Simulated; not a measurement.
# SiH2F at 6 levels of theory: results, times and hardware

SiH2F has 4 atoms, and is taken here with a charge of +1 and with spin multiplicity 1. A run at the CCSD(T)/def2-TZVPP level (101 basis functions) needed 1.6 s, on 2 threads of an Arm Neoverse V2.

Neighbour distances: Si–F 2.00 Å, Si–H 1.51 Å, F–H 0.94 Å. Single points, computed with an electronic-structure code. Settings: def2-TZVPP (101 functions). Each run used 2 threads of an Arm Neoverse V2.

| Method | Energy (hartree) | Correlation energy (hartree) | HOMO–LUMO gap (eV) | Wall time | Notes |
| --- | --- | --- | --- | --- | --- |
| PBE-D4 | −389.98063 | – | – | 0.45 s |  |
| r²SCAN-D4 | −390.14752 | – | – | 1.1 s |  |
| B3LYP-D4 | −390.25339 | – | – | 0.60 s |  |
| PBE0-D4 | −390.00516 | – | 4.75 | 0.55 s |  |
| ωB97M-V | −390.18432 | – | – | 1.8 s |  |
| CCSD(T) | −389.63467 | −0.38008 | – | 1.6 s | 6 frozen orbitals |

At the same numerical settings on the same kind of machine, ωB97M-V took about 1.6 times as long as r²SCAN-D4, and CCSD(T) about 1.5 times. No ratio to r²SCAN-D4 is drawn for B3LYP-D4 or PBE0-D4, because of a very short run.

The CCSD(T) run was launched with `dft run in.yaml --threads 2 --pin off --events-out ev --progress --plain --max-ram 4352MiB`.

Times are wall-clock times, each measured once on a shared host, where other jobs can slow it. The program was a development build of December 2026, and later builds may differ in speed. Unless noted, its times include a search for a lower state from other starts. The results hold for the settings shown, and need not be converged.
